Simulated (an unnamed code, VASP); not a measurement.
Al2N: results and run times by method

The system is a crystal of composition Al2N. A run at the r²SCAN level (6 atoms, 12×12×4 k mesh) took 14 s in the unnamed code, on 1 thread of an Intel Xeon at 2.7 GHz.

Starting cell: 6 atoms, space group P-3m1, edges of 3.050, 3.050 and 10.358 Å, angles of 90°, 90° and 120°, 13.91 Å³ per atom. Relaxation of cell and atoms, run with VASP 6.6.1. Settings: plane waves to 600 eV with PAW (Al, N); a 12×12×4 k mesh; no spin polarisation; PBE. Result: relaxed volume 13.65 Å³/atom, no gap.

Another cell: 6 atoms, space group P-3m1, edges of 3.085, 3.085 and 9.952 Å, angles of 90°, 90° and 120°, 13.67 Å³ per atom. Single point with forces and stress, run with the unnamed code. Settings: plane waves to 500 eV with PAW; a 12×12×4 k mesh; no spin polarisation. r²SCAN took 14 s on 1 thread of an Intel Xeon at 2.7 GHz. Result: no gap, pressure −2.8 GPa, largest force 0.153 eV/Å.

The r²SCAN run was launched with:
    dft run input.yaml --threads 1 --pin off --max-ram 2560MiB --backend cpu --events-out ev --progress --plain --runs-dir out

Times are wall-clock times, each measured once on a shared host, where other jobs can slow it. The times of the unnamed code are those of a development build of December 2026. Results belong to these settings; their convergence is not shown here.
